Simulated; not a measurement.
# GeBr2 at 9 levels of theory: results, times and hardware

GeBr2 has 3 atoms, and is taken here as neutral and with spin multiplicity 3, which need not be its ground state. A run at the RPA@PBE/def2-TZVP level (144 basis functions) needed 1.6 s, on 4 threads of an Intel Xeon 6975P-C (Granite Rapids), building on an earlier run. Every run below took under ten seconds.

Neighbour distances: Ge–Br 2.31 Å. Single points, computed with an electronic-structure code. Settings: unrestricted; no search from other starts. Each run used 4 threads of an Intel Xeon 6975P-C (Granite Rapids).

| Method | Basis | Energy (hartree) | Correlation energy (hartree) | Wall time | Notes |
| --- | --- | --- | --- | --- | --- |
| PBE-D4 | def2-TZVP (144 functions) | −7224.24178 | – | 1.1 s | started from an earlier run |
| revPBE-D4 | def2-TZVP (144 functions) | −7224.73015 | – | 1.1 s | started from an earlier run |
| r²SCAN-D4 | def2-TZVP (144 functions) | −7225.28596 | – | 2.2 s | started from an earlier run |
| HF | STO-3G (54 functions) | −7141.11005 | – | 0.25 s |  |
| PBE0-D4 | def2-TZVP (144 functions) | −7224.46937 | – | 2.0 s | started from an earlier run |
| ωB97M-V | def2-TZVP (144 functions) | −7224.91730 | – | 5.5 s | started from an earlier run |
| ωB97X-V | def2-TZVP (144 functions) | −7224.64694 | – | 4.3 s | started from an earlier run |
| MP2 | def2-TZVP (144 functions) | −7220.97664 | −0.74617 | 1.9 s | 27 frozen orbitals; started from an earlier run |
| RPA@PBE | def2-TZVP (144 functions) | −7221.29164 | −1.12519 | 1.6 s | 27 frozen orbitals; started from an earlier run |

No ratio to PBE-D4/def2-TZVP is drawn for the higher levels, because of a start from an earlier run.

The RPA@PBE/def2-TZVP run was launched with `dft run in.yaml --threads 4 --pin off --events-out ev --progress --plain --max-ram 3916MiB`.

Times are wall-clock times, each measured once on a shared host, where other jobs can slow it. The times of the program are those of a development build of December 2026. The results hold for the settings shown, and need not be converged.
